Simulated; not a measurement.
# What PBE and CCSD(T) cost for LiPH2

LiPH2 has 4 atoms, and is taken here as neutral and with spin multiplicity 5, which need not be its ground state. A run at the CCSD(T)/def2-QZVPP level (165 basis functions) took 12 s, on 4 threads of an Arm Neoverse V1. Every run below took under a minute.

Neighbour distances: P–H 1.42 to 1.43 Å. No bond of normal length joins PH2 and Li, which come within 3.07 Å. Single points, computed with an electronic-structure code.

| Method | Basis | Energy (hartree) | Correlation energy (hartree) | Wall time | Hardware | Notes |
| --- | --- | --- | --- | --- | --- | --- |
| LDA | 6-31G (26 functions) | −348.26054 | – | 0.93 s | 1 thread, Intel Xeon Platinum 8488C (Sapphire Rapids) | unrestricted |
| PBE | 6-31G (26 functions) | −349.51539 | – | 2.0 s | 1 thread, Intel Xeon Platinum 8488C (Sapphire Rapids) | unrestricted |
| r²SCAN | 6-31G (26 functions) | −349.67044 | – | 3.9 s | 1 thread, Intel Xeon Platinum 8488C (Sapphire Rapids) | unrestricted |
| HF | 6-31G (26 functions) | −349.01151 | – | 0.39 s | 1 thread, Intel Xeon Platinum 8488C (Sapphire Rapids) | unrestricted |
| B3LYP | 6-31G (26 functions) | −349.72201 | – | 2.9 s | 1 thread, Intel Xeon Platinum 8488C (Sapphire Rapids) | unrestricted |
| PBE0 | 6-31G (26 functions) | −349.54747 | – | 1.3 s | 1 thread, Intel Xeon Platinum 8488C (Sapphire Rapids) | unrestricted |
| ωB97M-V | 6-31G (26 functions) | −349.64108 | – | 5.5 s | 1 thread, Intel Xeon Platinum 8488C (Sapphire Rapids) | unrestricted |
| B2PLYP | 6-31G (26 functions) | −349.51445 | – | 1.5 s | 1 thread, Intel Xeon Platinum 8488C (Sapphire Rapids) | 6 frozen orbitals; unrestricted |
| RPA@PBE | 6-31G (26 functions) | −349.12146 | −0.12236 | 2.8 s | 1 thread, Intel Xeon Platinum 8488C (Sapphire Rapids) | 6 frozen orbitals; unrestricted |
| CCSD(T) | 6-31G (26 functions) | −349.07108 | −0.05956 | 0.87 s | 1 thread, Intel Xeon Platinum 8488C (Sapphire Rapids) | 6 frozen orbitals; unrestricted |
| CCSD(T) | def2-QZVPP (165 functions) | −349.28233 | −0.15777 | 12 s | 4 threads, Arm Neoverse V1 | 6 frozen orbitals; unrestricted |
| CCSDT | 6-31G (26 functions) | −349.07206 | −0.06173 | 2.2 s | 1 thread, Intel Xeon Platinum 8488C (Sapphire Rapids) | 5 frozen orbitals; restricted open-shell |
| CCSDT(Q) | 6-31G (26 functions) | −349.07175 | −0.06023 | 2.4 s | 1 thread, Intel Xeon Platinum 8488C (Sapphire Rapids) | 6 frozen orbitals; unrestricted |
| CCSDTQ | 6-31G (26 functions) | −349.07176 | −0.06143 | 23 s | 1 thread, Intel Xeon Platinum 8488C (Sapphire Rapids) | 6 frozen orbitals; restricted open-shell |
| full CI | 6-31G (26 functions) | −349.07176 | – | 50 s | 1 thread, Intel Xeon Platinum 8488C (Sapphire Rapids) | 6 frozen orbitals; restricted open-shell |

No ratio to PBE/6-31G is drawn for the higher levels, because of different hardware or settings or searches for a lower state. CCSDT(Q)/6-31G lies 0.67 millihartree below CCSD(T)/6-31G.

The CCSD(T)/def2-QZVPP run was launched with `dft run in.yaml --threads 4 --pin off --events-out ev --progress --plain --max-ram 9574MiB`.

Times are wall-clock times, each measured once on a host shared with other jobs, which makes it rough. The times of the program are those of a development build of December 2026. Unless noted, its times include a search for a lower state from other starts. Results belong to these settings; their convergence is not shown here.
